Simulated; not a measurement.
# CH5FO2Si2 at 2 levels of theory: results, times and hardware

CH5FO2Si2 has 11 atoms, and is taken here with a charge of −1 and with spin multiplicity 2. A run at the RPA@HF/def2-TZVPP level (278 basis functions) finished in 10 s, on 4 threads of an Intel Xeon Platinum 8488C (Sapphire Rapids).

Neighbour distances include: Si–F 1.65 Å, Si–O 1.64 to 1.65 Å, C–O 1.21 Å, Si–H 1.48 to 1.49 Å. No bond of normal length joins CH2O and Si2H3OF, which come within 2.28 Å. Single point, computed with an electronic-structure code. Settings: def2-TZVPP (278 functions); unrestricted. RPA@HF (14 frozen orbitals) took 10 s on 4 threads of an Intel Xeon Platinum 8488C (Sapphire Rapids). Result: energy −869.37474 hartree, correlation energy −1.32393 hartree.

Another geometry was used too. Neighbour distances include: Si–F 1.72 Å, Si–O 1.47 to 2.18 Å, C–O 1.22 Å, Si–H 1.44 to 1.69 Å. The geometry need not be a minimum. Single point with forces, run with an electronic-structure code. Settings: def2-TZVPD (288 functions); unrestricted. ωB97X took 19 s on 4 threads of an Intel Xeon Platinum 8488C (Sapphire Rapids). Result: energy −870.52718 hartree.

The RPA@HF/def2-TZVPP run was launched with `dft run in.yaml --threads 4 --pin off --events-out ev --progress --plain --max-ram 10444MiB`.

Times are wall-clock times, each measured once on a host shared with other jobs, which makes it rough. The program was a development build of December 2026, and later builds may differ in speed. Unless noted, its times include a search for a lower state from other starts. Results belong to these settings; their convergence is not shown here.
